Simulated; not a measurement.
# How long does HSE06 take for ZnSi10O24?

The system is a supercell of composition ZnSi10O24 with a charge of −4 per cell. A run at the HSE06 level (35 atoms, 1×1×1 shifted k mesh) needed 23 s, on 8 threads of an Arm Neoverse V2. Every run below took under a minute.

Cell: 35 atoms, edges of 7.454, 7.454 and 10.042 Å, angles of 70.3°, 70.3° and 71.4°, 13.75 Å³ per atom. Single points with forces, computed with an electronic-structure code. Settings: no spin polarisation. Each run used 8 threads of an Arm Neoverse V2.
- LDA (plane waves to 420 eV with PAW (an earlier set); 1×1×1 shifted mesh): 2.6 s; gap 2.18 eV, largest force 0.479 eV/Å
- PBE (plane waves to 420 eV with PAW (an earlier set); 2×2×2 shifted mesh): 5.9 s; gap 2.30 eV, largest force 0.030 eV/Å
- r²SCAN (plane waves to 500 eV with PAW (an earlier set); 1×1×1 shifted mesh): 5.9 s; gap 2.89 eV, largest force 0.502 eV/Å
- HSE06 (plane waves to 420 eV with PAW (an earlier set); 1×1×1 shifted mesh): 23 s; gap 4.43 eV, largest force 0.758 eV/Å

At the same numerical settings on the same kind of machine, HSE06 took about 8.9 times as long as LDA. No ratio to LDA is drawn for r²SCAN, since the runs differ in settings. From LDA to HSE06 the gap goes from 2.18 to 4.43 eV.

The HSE06 run was launched with `dft run input.yaml --threads 8 --pin off --max-ram 19783MiB --backend cpu --events-out ev --progress --plain --runs-dir out`.

Each time is the wall time of a single run on a shared host, where other jobs can slow it. The times of the program are those of a development build of December 2026. Gaps lie between the cell's highest filled and lowest empty level on the k mesh. The 1×1×1 mesh is coarse, and a denser one would cost more. The results hold for the settings shown, and need not be converged.
